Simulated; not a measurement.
# C6H5ClSi: results and run times by method

C6H5ClSi (SMILES C#C[SiH]1C=CC=C1Cl) has 13 atoms, and is taken here as neutral and with spin multiplicity 1. A run at the r²SCAN-D4/def2-SVP level (145 basis functions) needed 4.5 s, on 2 threads of an Arm Neoverse V2. Every run below took under ten seconds.

Neighbour distances include: C–Cl 1.72 Å, Si–C 1.85 to 1.91 Å, C–C 1.20 to 1.45 Å, Si–H 1.46 Å. Single points, computed with an electronic-structure code. Each one ran with 2 threads of an Arm Neoverse V2.
- r²SCAN-D4 (def2-SVP, 145 functions; no search from other starts): 4.5 s; energy −980.63910 hartree, HOMO–LUMO gap 3.14 eV
- HF (STO-3G, 53 functions): 0.34 s; energy −967.40893 hartree

No ratio is drawn from the two times, since the runs differ in settings.

The r²SCAN-D4/def2-SVP run was launched with `dft run input.yaml --threads 2 --pin off --max-ram 5220MiB --events-out events.jsonl --progress --plain --runs-dir runs`.

Times are wall-clock times, each measured once on a host shared with other jobs, which makes it rough. The program was a development build of December 2026, and later builds may differ in speed. Unless noted, its times include a search for a lower state from other starts. Results belong to these settings; their convergence is not shown here.
